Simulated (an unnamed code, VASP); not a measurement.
Be2Sb3P at 2 levels of theory: results, times and hardware

The system is a crystal of composition Be2Sb3P. A relaxation of cell and atoms at the r²SCAN+rVV10 level (6 atoms, 4×4×4 k mesh) finished in 19 min in VASP, with 1 MPI rank on an AMD EPYC (Zen 5).

Starting cell: 6 atoms, space group R-3m, edges of 5.138 Å, angles of 85.6°, 22.41 Å³ per atom. Relaxation of cell and atoms, run with VASP 6.6.1. Settings: plane waves to 660 eV with PAW (Be, P, Sb); a 4×4×4 k mesh; no spin polarisation. r²SCAN+rVV10 took 19 min with 1 MPI rank on an AMD EPYC (Zen 5). Result: relaxed volume 23.07 Å³/atom, no gap.

The time of r²SCAN+rVV10 includes a first relaxation with PBE, which took 2.4 min.

Starting cell: 12 atoms, space group P1, edges of 5.055, 5.082 and 10.113 Å, angles of 85.5°, 86.5° and 84.9°, 21.47 Å³ per atom. Relaxation of cell and atoms, run with the unnamed code. Settings: plane waves to 420 eV with PAW; a 4×4×2 k mesh; no spin polarisation; PBEsol on one NVIDIA H100 GPU and 2 threads of an AMD EPYC 7R13 (Zen 3). Result: relaxed volume 20.60 Å³/atom, no gap.

Each step of the r²SCAN+rVV10 run was launched with:
    mpirun -np 1 vasp_std > vasp.out

Times are wall-clock times, each measured once on a shared host, where other jobs can slow it. Results belong to these settings; their convergence is not shown here.
